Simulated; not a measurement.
# Timings for C4H13NSi: PBE, CCSD(T) and more

C4H13NSi has 19 atoms, and is taken here with a charge of +1 and with spin multiplicity 2. A run at the CCSD(T)/def2-SVP level (153 basis functions) took 4.6 min, on 4 threads of an Intel Xeon at 2.5 GHz, building on an earlier run. Every run below took under five minutes.

Neighbour distances include: Si–N 1.74 Å, Si–C 1.88 Å, C–N 1.45 to 1.46 Å, C–C 1.53 Å. Single points, run with an electronic-structure code. Settings: unrestricted; no search from other starts. Each run used 4 threads of an Intel Xeon at 2.5 GHz.

| Method | Basis | Energy (hartree) | Correlation energy (hartree) | Wall time | Notes |
| --- | --- | --- | --- | --- | --- |
| PBE-D4 | def2-TZVP (270 functions) | −503.87033 | – | 19 s | started from an earlier run |
| LC-ωPBE | def2-TZVP (270 functions) | −504.08294 | – | 31 s | started from an earlier run |
| PBE0-D4 | def2-TZVP (270 functions) | −503.93121 | – | 26 s |  |
| CCSD(T) | def2-SVP (153 functions) | −502.86685 | −0.93208 | 4.6 min | 10 frozen orbitals; started from an earlier run |

No ratio to PBE-D4/def2-TZVP is drawn for LC-ωPBE/def2-TZVP, PBE0-D4/def2-TZVP or CCSD(T)/def2-SVP, because of different settings or a start from an earlier run.

The CCSD(T)/def2-SVP run was launched with `dft run in.yaml --threads 4 --pin off --events-out ev --progress --plain --max-ram 4787MiB`.

Times are wall-clock times, each measured once on a host shared with other jobs, which makes it rough. The times of the program are those of a development build of December 2026. Results belong to these settings; their convergence is not shown here.
